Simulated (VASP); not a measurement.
# How long does PBE0 take for SrCaF4?

The system is an interface cell of composition SrCaF4. A run at the PBE0 level (6 atoms, 4×4×2 k mesh) needed 22 min in VASP, with 4 MPI ranks on an AMD EPYC 7R13 (Zen 3).

Cell: 6 atoms, edges of 3.833, 3.833 and 5.717 Å, angles of 90°. Single points with forces and stress, run with VASP 6.6.1. Settings: plane waves to 520 eV with PAW (Ca_sv, F, Sr_sv); a 4×4×2 k mesh.
- PBE (spin-polarised; also populations and fields on a grid): 1.7 min with 1 MPI rank on an Intel Xeon Platinum 8488C (Sapphire Rapids); gap 6.63 eV, largest force 2.012 eV/Å
- PBEsol (no spin polarisation): 59 s with 1 MPI rank on an Intel Xeon Platinum 8481C (Sapphire Rapids); gap 6.45 eV, largest force 1.957 eV/Å
- PBE0 (no spin polarisation; also fields on a grid): 22 min with 4 MPI ranks on an AMD EPYC 7R13 (Zen 3); gap 9.44 eV, largest force 2.048 eV/Å

No ratio to PBE is drawn for PBE0, since the runs differ in hardware and settings. From PBEsol to PBE0 the gap goes from 6.45 to 9.44 eV. The forces show that the atoms are well away from equilibrium. The time of PBE0 includes a first step with PBE, which took 19 s.

Each step of the PBE0 run was launched with `mpirun -np 4 vasp_std > vasp.out`.

Each time is the wall time of a single run on a shared host, where other jobs can slow it. Gaps lie between the cell's highest filled and lowest empty level on the k mesh. The results hold for the settings shown, and need not be converged.
